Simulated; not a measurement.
# PaH3 at 2 levels of theory: results, times and hardware

The system is a crystal of composition PaH3. A run at the r²SCAN level (4 atoms, 12×12×12 k mesh) took 53 s, on 2 threads of an Intel Xeon Platinum 8488C (Sapphire Rapids).

Cell: 4 atoms, space group Fm-3m, edges of 3.749 Å, angles of 60°, 9.31 Å³ per atom. Single points with forces, stress and populations, run with an electronic-structure code. Settings: a 12×12×12 k mesh; spin-polarised. Hardware for each run: 2 threads of an Intel Xeon Platinum 8488C (Sapphire Rapids).
- PBE (plane waves to 420 eV with PAW): 4.6 s; no gap, pressure 0.0 GPa, net moment 1.94 μB
- r²SCAN (plane waves to 500 eV with PAW; also fields on a grid): 53 s; no gap, pressure 2.5 GPa, net moment 2.00 μB

No cost ratio is given, since the runs differ in settings.

The r²SCAN run was launched with `dft run input.yaml --threads 2 --pin off --max-ram 3072MiB --backend cpu --events-out ev --progress --plain --runs-dir out`.

Each time is the wall time of a single run on a shared host, where other jobs can slow it. The program was a development build of December 2026, and later builds may differ in speed. With spin, its times can include a search for a lower state. Results belong to these settings; their convergence is not shown here.
